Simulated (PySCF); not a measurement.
What WP04 and PBE0 cost for C7H11F

C7H11F (SMILES CC1(CF)C2CCC21) has 19 atoms, and is taken here as neutral and with spin multiplicity 1. A run at the PBE0/def2-SVP level (167 basis functions) needed 10 s in PySCF, on 1 thread of an Arm Neoverse V2. Every run below took under a minute.

Neighbour distances: C–F 1.38 Å, C–C 1.50 to 1.54 Å, C–H 1.08 to 1.10 Å. NMR calculation with field gradients, run with PySCF 2.14.0 (with in-house routines). Settings: pcSseg-1 (191 functions); density fitting; continuum solvent, dichloromethane. WP04 took 27 s on 1 thread of an Arm Neoverse V2. Result: mean C shielding 141.4 ppm, mean H shielding 29.90 ppm, HOMO–LUMO gap 8.75 eV.

The geometry is the same as above. Single point, computed with PySCF 2.14.0 (with in-house routines). Settings: def2-SVP (167 functions); density fitting; continuum solvent, dichloromethane. PBE0 took 10 s on 1 thread of an Arm Neoverse V2. Result: energy −372.45697 hartree, HOMO–LUMO gap 9.53 eV, dipole 2.16 D.

Times are wall-clock times, each measured once on a shared host, where other jobs can slow it. Results belong to these settings; their convergence is not shown here.
